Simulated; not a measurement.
# CH5FInNO at 2 levels of theory: results, times and hardware

CH5FInNO has 10 atoms, and is taken here with a charge of −1 and with spin multiplicity 2. A run at the PBE0-DH/def2-TZVPP level (244 basis functions) took 17 s, on 2 threads of an AMD EPYC 7R13 (Zen 3). Every run below took under five minutes.

Neighbour distances include: In–F 1.96 Å, In–O 1.96 Å, In–N 2.00 Å, C–O 1.41 Å. Single points, run with an electronic-structure code. Settings: unrestricted. Each one ran with 2 threads of an AMD EPYC 7R13 (Zen 3).
- ωB97M-V (ANO-RCC-VTZP, 258 functions; scalar-relativistic): 75 s; energy −6151.69648 hartree
- PBE0-DH (def2-TZVPP, 244 functions; 8 frozen orbitals; core potential): 17 s; energy −460.86036 hartree

No cost ratio is given, since the runs differ in settings.

The PBE0-DH/def2-TZVPP run was launched with `dft run in.yaml --threads 2 --pin off --events-out ev --progress --plain --max-ram 22528MiB --backend cpu`.

Times are wall-clock times, each measured once on a host shared with other jobs, which makes it rough. The program was a development build of December 2026, and later builds may differ in speed. Unless noted, its times include a search for a lower state from other starts. The results hold for the settings shown, and need not be converged.
